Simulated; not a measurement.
# CH3Si2 at 6 levels of theory: results, times and hardware

CH3Si2 has 6 atoms, and is taken here as neutral and with spin multiplicity 2. A run at the CCSD(T)/def2-TZVPP level (157 basis functions) finished in 73 s, on 2 threads of an Arm Neoverse V1. Every run below took under five minutes.

Neighbour distances: Si–Si 2.31 Å, Si–C 1.72 Å, Si–H 1.49 to 1.53 Å, C–H 1.08 Å. Single points, computed with an electronic-structure code. Settings: def2-TZVPP (157 functions); unrestricted. Each one ran with 2 threads of an Arm Neoverse V1.

| Method | Energy (hartree) | Correlation energy (hartree) | Wall time | Notes |
| --- | --- | --- | --- | --- |
| PBE-D4 | −618.39263 | – | 6.5 s |  |
| r²SCAN-D4 | −618.65938 | – | 17 s |  |
| B3LYP-D4 | −618.78939 | – | 6.0 s |  |
| PBE0-D4 | −618.44441 | – | 8.5 s |  |
| ωB97M-V | −618.66820 | – | 19 s |  |
| CCSD(T) | −617.74798 | −0.39660 | 73 s | 11 frozen orbitals |

No ratio to PBE-D4 is drawn for the higher levels, because of different settings or searches for a lower state. ⟨S²⟩ of the unrestricted determinant reaches 1.59, against 0.75 for a pure spin state. The T1 diagnostic reaches 0.071, so coupled cluster is less dependable here than usual.

The CCSD(T) run was launched with `dft run in.yaml --threads 2 --pin off --events-out ev --progress --plain --max-ram 4352MiB`.

Times are wall-clock times, each measured once on a shared host, where other jobs can slow it. The times of the program are those of a development build of December 2026. Unless noted, its times include a search for a lower state from other starts. Results belong to these settings; their convergence is not shown here.
